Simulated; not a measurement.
# C5H7BF2O at 3 levels of theory: results, times and hardware

C5H7BF2O (SMILES CC1=CC=[O+][B-](F)(F)C1) has 16 atoms, and is taken here as neutral and with spin multiplicity 1. A run at the CCSD(T)/def2-SVP level (161 basis functions) took 87 s, on 4 threads of an Arm Neoverse V1. Every run below took under five minutes.

Neighbour distances include: C–O 1.25 Å, B–F 1.36 to 1.37 Å, B–O 1.63 Å, C–C 1.37 to 1.49 Å. Single points, computed with an electronic-structure code. Hardware for each run: 4 threads of an Arm Neoverse V1.
- MP2 (def2-TZVPP, 377 functions; 9 frozen orbitals): 15 s; energy −493.80870 hartree, correlation energy −1.63410 hartree
- CCSD(T) (def2-SVP, 161 functions; 9 frozen orbitals): 87 s; energy −492.99084 hartree, correlation energy −1.39381 hartree

No ratio is drawn from the two times, since the runs differ in settings.

Another geometry was used too. Neighbour distances include: C–O 1.26 Å, B–F 1.36 to 1.37 Å, B–O 1.58 Å, C–C 1.38 to 1.48 Å. Single point, computed with an electronic-structure code. Settings: def2-SVP (161 functions); no search from other starts. r²SCAN-D4 took 2.1 s on 4 threads of an Arm Neoverse V1. Result: energy −494.01446 hartree.

The CCSD(T)/def2-SVP run was launched with `dft run input.yaml --threads 4 --pin off --max-ram 7830MiB --events-out events.jsonl --progress --plain --runs-dir runs`.

Times are wall-clock times, each measured once on a host shared with other jobs, which makes it rough. The program was a development build of December 2026, and later builds may differ in speed. Unless noted, its times include a search for a lower state from other starts. Results belong to these settings; their convergence is not shown here.
